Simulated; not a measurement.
# Timings for CH3AlO2: PBE and B3LYP

CH3AlO2 (SMILES O=C[O][AlH2]) has 7 atoms, and is taken here as neutral and with spin multiplicity 1. A geometry optimisation at the B3LYP-D4/6-31G* level (70 basis functions) took 17 s, on 1 thread of an AMD EPYC 9R45 (Zen 5).

Neighbour distances at the start: Al–O 1.78 Å, C–O 1.25 to 1.41 Å, Al–H 1.62 to 1.63 Å, C–H 1.08 Å. Geometry optimisations, run with an electronic-structure code.

| Method | Basis | Energy (hartree) | Dipole (D) | Wall time | Hardware | Notes |
| --- | --- | --- | --- | --- | --- | --- |
| PBE | def2-SVP (75 functions) | −432.28774 | 1.41 | 43 s | 1 thread, Arm Neoverse V1 |  |
| B3LYP-D4 | 6-31G* (70 functions) | −432.86437 | 1.57 | 17 s | 1 thread, AMD EPYC 9R45 (Zen 5) | no search from other starts |

No cost ratio is given, since the runs differ in hardware and settings.

The B3LYP-D4/6-31G* run was launched with `dft run input.yaml --threads 1 --pin off --max-ram 2048MiB --backend cpu --events-out ev --progress --plain --runs-dir out`.

Each time is the wall time of a single run on a host shared with other jobs, which makes it rough. The program was a development build of December 2026, and later builds may differ in speed. Unless noted, its times include a search for a lower state from other starts. The results hold for the settings shown, and need not be converged.
